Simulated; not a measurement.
# CoGe8O16 at 3 levels of theory: results, times and hardware

The system is a supercell of composition CoGe8O16 with a charge of +2 per cell. A run at the r²SCAN level (25 atoms, 1×1×1 shifted k mesh) took 16 s, on 8 threads of an Intel Xeon Platinum 8259CL (Cascade Lake).

Cell: 25 atoms, edges of 6.347, 6.347 and 5.811 Å, angles of 90°, 9.36 Å³ per atom. Single points with forces, run with an electronic-structure code. Settings: a 1×1×1 shifted k mesh; spin-polarised; total moment held. Each run used 8 threads of an Intel Xeon Platinum 8259CL (Cascade Lake).

| Method | Basis | Gap (eV) | Largest force (eV/Å) | Net moment (μB) | Wall time |
| --- | --- | --- | --- | --- | --- |
| LDA | PAW (an earlier set), 420 eV | 0.69 | 0.565 | 1.00 | 5.6 s |
| PBE | PAW (an earlier set), 550 eV | 0.91 | 0.015 | 1.00 | 7.3 s |
| r²SCAN | PAW (an earlier set), 500 eV | 1.56 | – | 1.00 | 16 s |

No ratio to PBE is drawn for r²SCAN, since the runs differ in settings.

The r²SCAN run was launched with `dft run input.yaml --threads 8 --pin off --max-ram 18841MiB --backend cpu --events-out ev --progress --plain --runs-dir out`.

Times are wall-clock times, each measured once on a host shared with other jobs, which makes it rough. The times of the program are those of a development build of December 2026. With spin, its times can include a search for a lower state. Gaps lie between the cell's highest filled and lowest empty level on the k mesh. The 1×1×1 mesh is coarse, and a denser one would cost more. Some runs may not have reached the lowest state. Results belong to these settings; their convergence is not shown here.
